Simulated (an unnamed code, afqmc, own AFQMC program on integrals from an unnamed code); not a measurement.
ZrSiH3OI2 at 9 levels of theory: results, times and hardware

ZrSiH3OI2 has 8 atoms, and is taken here as neutral and with spin multiplicity 4, which need not be its ground state. A run at the CCSD(T)/def2-TZVPP level (271 basis functions) took 52 s in the unnamed code, on one NVIDIA H100 GPU and 1 thread of an AMD EPYC 7R13 (Zen 3).

Neighbour distances include: I–I 3.29 Å, Zr–I 2.94 Å, Zr–O 1.94 Å, Si–O 1.67 Å. Single points, computed with the unnamed code. Settings: unrestricted; core potential. Each run used one NVIDIA H100 GPU and 1 thread of an AMD EPYC 7R13 (Zen 3).

Method   Basis                       Energy (hartree)  Correlation energy (hartree)  Wall time  Notes
PBE      def2-TZVP (226 functions)   −1008.89782       –                             14 s
r²SCAN   def2-TZVP (226 functions)   −1009.34450       –                             14 s
B3LYP    def2-TZVP (226 functions)   −1009.37764       –                             17 s
PBE0     def2-TZVP (226 functions)   −1008.95589       –                             22 s
ωB97M-V  def2-TZVP (226 functions)   −1008.97533       –                             37 s
B2PLYP   def2-TZVP (226 functions)   −1008.26415       –                             15 s       28 frozen orbitals
MP2      def2-QZVPP (462 functions)  −1006.40019       −0.77606                      23 s       28 frozen orbitals
CCSD(T)  def2-TZVPP (271 functions)  −1006.39325       −0.78677                      52 s       28 frozen orbitals

No ratio to PBE/def2-TZVP is drawn for the higher levels, because of different settings or searches for a lower state.

The geometry is the same as above. Single point, computed with afqmc (an in-house AFQMC program). Settings: def2-SVP (130 functions); unrestricted; 31 correlated electrons; integrals made beforehand. AFQMC/CISD (phaseless, with the CISD trial state; statistical error 0.47 millihartree) result: energy −1005.96654 hartree.

The CCSD(T)/def2-TZVPP run was launched with:
    dft run in.yaml --threads 1 --pin off --events-out ev --progress --plain --max-ram 16896MiB --backend cuda --devices 0, --max-vram 18GiB

Each time is the wall time of a single run on a shared host, where other jobs can slow it. Other jobs may have used the GPU too. The unnamed code was a development build of December 2026, and later builds may differ in speed. Unless noted, its times include a search for a lower state from other starts. The results hold for the settings shown, and need not be converged.
